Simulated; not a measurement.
# Timings for C4H2CoO4P: PBE, HSE06 and more

C4H2CoO4P has 12 atoms, and is taken here as neutral and with spin multiplicity 3, which need not be its ground state. A run at the HSE06-D4/def2-TZVP level (342 basis functions) needed 14 s, on one NVIDIA H100 GPU and 2 threads of an AMD EPYC 7R13 (Zen 3), building on an earlier run. Every run below took under a minute.

Neighbour distances: Co–P 2.79 Å, Co–C 1.81 to 1.83 Å, C–O 1.15 Å, P–H 1.43 Å. Single points, run with an electronic-structure code. Settings: unrestricted; no search from other starts.
- PBE-D4 (def2-TZVP, 342 functions; started from an earlier run): 11 s on one NVIDIA H100 GPU and 2 threads of an AMD EPYC 7R13 (Zen 3); energy −2178.06959 hartree
- r²SCAN-D4 (def2-TZVP, 342 functions; started from an earlier run): 13 s on one NVIDIA H100 GPU and 2 threads of an AMD EPYC 7R13 (Zen 3); energy −2178.65473 hartree
- HF (STO-3G, 69 functions): 7.0 s on 2 threads of an AMD EPYC 7R13 (Zen 3); energy −2149.25691 hartree
- HSE06-D4 (def2-TZVP, 342 functions; started from an earlier run): 14 s on one NVIDIA H100 GPU and 2 threads of an AMD EPYC 7R13 (Zen 3); energy −2177.97658 hartree
- LC-ωPBE (def2-TZVP, 342 functions; started from an earlier run): 12 s on one NVIDIA H100 GPU and 2 threads of an AMD EPYC 7R13 (Zen 3); energy −2178.26253 hartree
- PBE0-D4 (def2-TZVP, 342 functions; started from an earlier run): 12 s on one NVIDIA H100 GPU and 2 threads of an AMD EPYC 7R13 (Zen 3); energy −2178.01011 hartree

No ratio to PBE-D4/def2-TZVP is drawn for the higher levels, because of a start from an earlier run. ⟨S²⟩ of the unrestricted determinant reaches 3.72, against 2.00 for a pure spin state.

The HSE06-D4/def2-TZVP run was launched with `dft run in.yaml --threads 2 --pin off --events-out ev --progress --plain --max-ram 32768MiB --backend cuda --devices 0, --max-vram 18GiB`.

Times are wall-clock times, each measured once on a host shared with other jobs, which makes it rough. Other jobs may have used the GPU too. The program was a development build of December 2026, and later builds may differ in speed. Results belong to these settings; their convergence is not shown here.
